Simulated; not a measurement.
Mg2 at 14 levels of theory: results, times and hardware

Mg2 has 2 atoms, and is taken here with a charge of −1 and with spin multiplicity 4, which need not be its ground state. A run at the full CI/aug-cc-pVDZ level (54 basis functions) took 2.9 min, on 1 thread of an Arm Neoverse V1.

Neighbour distances: Mg–Mg 2.21 Å. The geometry need not be a minimum. Single points, computed with an electronic-structure code. Each one ran with 1 thread of an Arm Neoverse V1.

Method          Basis                       Energy (hartree)  Correlation energy (hartree)  Wall time  Notes
PBE             aug-cc-pVDZ (54 functions)  −399.83695        –                             15 s       unrestricted
r²SCAN          aug-cc-pVDZ (54 functions)  −400.02883        –                             19 s       unrestricted
HF              aug-cc-pVDZ (54 functions)  −399.14350        –                             2.5 s      unrestricted
B3LYP           aug-cc-pVDZ (54 functions)  −400.11344        –                             21 s       unrestricted
PBE0            aug-cc-pVDZ (54 functions)  −399.87332        –                             17 s       unrestricted
ωB97M-V         aug-cc-pVDZ (54 functions)  −400.04082        –                             38 s       unrestricted
B2PLYP          aug-cc-pVDZ (54 functions)  −399.83833        –                             23 s       10 frozen orbitals; unrestricted
MP2             pcseg-2 (38 functions)      −399.20005        −0.07746                      0.45 s     no frozen orbitals; unrestricted; no search from other starts; also forces
RPA@PBE         aug-cc-pVDZ (54 functions)  −399.26900        −0.13658                      20 s       10 frozen orbitals; unrestricted
SC-NEVPT2(5,5)  aug-cc-pVDZ (54 functions)  −399.19577        –                             6.5 s      frozen core; restricted open-shell
CCSD(T)         aug-cc-pVDZ (54 functions)  −399.21573        −0.07222                      16 s       10 frozen orbitals; unrestricted
CCSDT           cc-pVDZ (36 functions)      −399.20672        −0.06818                      7.0 s      10 frozen orbitals; unrestricted; no search from other starts; also forces
CCSDT(Q)        aug-cc-pVDZ (54 functions)  −399.21783        −0.07432                      34 s       10 frozen orbitals; unrestricted
full CI         aug-cc-pVDZ (54 functions)  −399.21795        –                             2.9 min    10 frozen orbitals; restricted open-shell

No ratio to PBE/aug-cc-pVDZ is drawn for the higher levels, because of different settings or searches for a lower state. The highest filled level lies above zero in at least one run, where the extra charge is then held only by the finite basis. CCSDT(Q)/aug-cc-pVDZ lies 2.10 millihartree below CCSD(T)/aug-cc-pVDZ. The T1 diagnostic reaches 0.053, so coupled cluster is less dependable here than usual.

The full CI/aug-cc-pVDZ run was launched with:
    dft run in.yaml --threads 1 --pin off --events-out ev --progress --plain --max-ram 2393MiB

Each time is the wall time of a single run on a shared host, where other jobs can slow it. The times of the program are those of a development build of December 2026. Unless noted, its times include a search for a lower state from other starts. Results belong to these settings; their convergence is not shown here.
